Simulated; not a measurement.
# How long does r²SCAN take for C5H5NO?

C5H5NO (SMILES C=C=CC=NC=O) has 12 atoms, and is taken here as neutral and with spin multiplicity 1. A run at the r²SCAN-D4/def2-SVP level (123 basis functions) took 2.1 s, on 2 threads of an Intel Xeon at 2.7 GHz. Every run below took under ten seconds.

Neighbour distances: C–O 1.20 Å, C–N 1.26 to 1.34 Å, C–C 1.29 to 1.45 Å, C–H 1.08 to 1.11 Å. Single points, computed with an electronic-structure code. Each run used 2 threads of an Intel Xeon at 2.7 GHz.
- r²SCAN-D4 (def2-SVP, 123 functions; no search from other starts): 2.1 s; energy −322.99903 hartree
- HF (STO-3G, 40 functions): 0.26 s; energy −317.32764 hartree

No cost ratio is given, since the runs differ in settings.

The r²SCAN-D4/def2-SVP run was launched with `dft run input.yaml --threads 2 --pin off --max-ram 4350MiB --events-out events.jsonl --progress --plain --runs-dir runs`.

Each time is the wall time of a single run on a host shared with other jobs, which makes it rough. The program was a development build of December 2026, and later builds may differ in speed. Unless noted, its times include a search for a lower state from other starts. Results belong to these settings; their convergence is not shown here.
